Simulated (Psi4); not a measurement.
# AlNH5F: results and run times by method

AlNH5F has 8 atoms, and is taken here with a charge of +1 and with spin multiplicity 2. A run at the MP2/6-311+G** level (104 basis functions) finished in 8.4 s in Psi4, on 1 thread of an Intel Xeon Platinum 8559C (Emerald Rapids).

Neighbour distances: Al–F 1.66 Å, Al–N 2.08 Å, Al–H 1.54 Å, N–H 1.01 to 1.02 Å. Single points, run with Psi4 1.11. Settings: 6-311+G** (104 functions); unrestricted.
- HF (also forces): 7.8 s on 1 thread of an Intel Xeon Platinum 8559C (Emerald Rapids); energy −398.51059 hartree
- ωB97M-V: 4.1 min on 1 thread of an Intel Xeon Platinum 8223CL (Skylake/Cascade Lake); energy −399.72936 hartree
- B2PLYP (7 frozen orbitals; density fitting for correlation): 36 s on 1 thread of an Intel Xeon Platinum 8223CL (Skylake/Cascade Lake); energy −399.56722 hartree
- MP2 (7 frozen orbitals): 8.4 s on 1 thread of an Intel Xeon Platinum 8559C (Emerald Rapids); energy −398.97750 hartree, correlation energy −0.46691 hartree

No ratio to HF is drawn for ωB97M-V, B2PLYP or MP2, since the runs differ in hardware or settings.

The MP2 run was launched with `psi4 --qcschema input.json -n 1 --memory 1600MB`.

Each time is the wall time of a single run on a host shared with other jobs, which makes it rough. Results belong to these settings; their convergence is not shown here.
